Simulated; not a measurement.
# What r²SCAN and CCSD(T) cost for C3H9BrSi2

C3H9BrSi2 (SMILES [SiH3][Si]1(Br)CCC1) has 15 atoms, and is taken here as neutral and with spin multiplicity 1. A run at the CCSD(T)/def2-SVP level (155 basis functions) needed 41 s, on 4 threads of an Arm Neoverse V1. Every run below took under a minute.

Neighbour distances include: Si–Br 2.26 Å, Si–Si 2.35 Å, Si–C 1.91 Å, C–C 1.56 Å. Single points, run with an electronic-structure code. Each one ran with 4 threads of an Arm Neoverse V1.

| Method | Basis | Energy (hartree) | Correlation energy (hartree) | Wall time | Notes |
| --- | --- | --- | --- | --- | --- |
| MP2 | def2-TZVPP (351 functions) | −3270.25749 | −1.03551 | 12 s | 22 frozen orbitals |
| CCSD(T) | def2-SVP (155 functions) | −3269.51757 | −0.94555 | 41 s | 22 frozen orbitals |

No cost ratio is given, since the runs differ in settings.

Another geometry was used too. Neighbour distances include: Si–Br 2.27 Å, Si–Si 2.32 Å, Si–C 1.92 Å, C–C 1.54 Å. Single point, run with an electronic-structure code. Settings: def2-SVP (155 functions); no search from other starts. r²SCAN-D4 took 2.3 s on 4 threads of an Arm Neoverse V1. Result: energy −3272.19220 hartree.

The CCSD(T)/def2-SVP run was launched with `dft run input.yaml --threads 4 --pin off --max-ram 7830MiB --events-out events.jsonl --progress --plain --runs-dir runs`.

Times are wall-clock times, each measured once on a host shared with other jobs, which makes it rough. The program was a development build of December 2026, and later builds may differ in speed. Unless noted, its times include a search for a lower state from other starts. Results belong to these settings; their convergence is not shown here.
